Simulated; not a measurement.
What PBE and r²SCAN cost for Mo12SeS23

The system is a supercell of composition Mo12SeS23. A run at the r²SCAN level (36 atoms, 3×4×2 k mesh) finished in 2.0 min, on 4 threads of an AMD EPYC 7B13 (Zen 3). Every run below took under five minutes.

Starting cell: 36 atoms, edges of 9.507, 6.338 and 12.324 Å, angles of 90°, 90° and 120°, 17.86 Å³ per atom. Relaxation of the atoms, computed with an electronic-structure code. Further output: populations and field gradients. Settings: plane waves to 420 eV with PAW; a 3×4×2 k mesh; no spin polarisation. PBE took 4.3 min on 4 threads of an Arm Neoverse V2. Result: gap 0.89 eV.

Cell: 36 atoms, edges of 9.507, 6.338 and 12.324 Å, angles of 90°, 90° and 120°, 17.86 Å³ per atom. Its atoms' positions may differ from those above. Single point with forces, stress, populations and field gradients, run with an electronic-structure code. Settings: plane waves to 500 eV with PAW; a 3×4×2 k mesh; no spin polarisation. r²SCAN took 2.0 min on 4 threads of an AMD EPYC 7B13 (Zen 3). Result: gap 1.00 eV, pressure 1.5 GPa, largest force 0.267 eV/Å.

The r²SCAN run was launched with:
    dft run input.yaml --threads 4 --pin off --max-ram 8192MiB --backend cpu --events-out ev --progress --plain --runs-dir out

Each time is the wall time of a single run on a shared host, where other jobs can slow it. The times of the program are those of a development build of December 2026. Gaps lie between the cell's highest filled and lowest empty level on the k mesh. Results belong to these settings; their convergence is not shown here.
